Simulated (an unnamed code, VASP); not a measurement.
# Fe2PtSi2: PBE and PBE0

The system is a crystal of composition Fe2PtSi2. A run at the PBE0 level (5 atoms, 4×4×4 k mesh) finished in 4.7 min in the unnamed code, on 2 threads of an Intel Xeon Platinum 8375C (Ice Lake).

Cell: 5 atoms, space group I4/mmm, edges of 3.399, 3.399 and 6.641 Å, angles of 75.2°, 75.2° and 90°, 14.31 Å³ per atom. Single point with forces, stress, DOS, Bader charges, populations and fields on a grid, computed with the unnamed code. Settings: plane waves to 420 eV with PAW; a 4×4×4 k mesh; no spin polarisation. PBE0 took 4.7 min on 2 threads of an Intel Xeon Platinum 8375C (Ice Lake). Result: no gap, pressure −8.1 GPa, largest force 1.483 eV/Å.

The forces show that the atoms are well away from equilibrium.

The cell is the same as above. Single point with forces, stress and fields on a grid, run with VASP 6.6.1. Settings: plane waves to 600 eV with PAW (Fe, Pt, Si); a 10×10×6 k mesh; no spin polarisation; symmetry off. Result: no gap, pressure −2.9 GPa, largest force 2.157 eV/Å.

The forces show that the atoms are well away from equilibrium.

The PBE0 run was launched with `dft run input.yaml --threads 2 --pin off --max-ram 5120MiB --backend cpu --events-out ev --progress --plain --runs-dir out`.

Each time is the wall time of a single run on a host shared with other jobs, which makes it rough. The unnamed code was a development build of December 2026, and later builds may differ in speed. The 4×4×4 mesh is coarse, and a denser one would cost more. Results belong to these settings; their convergence is not shown here.
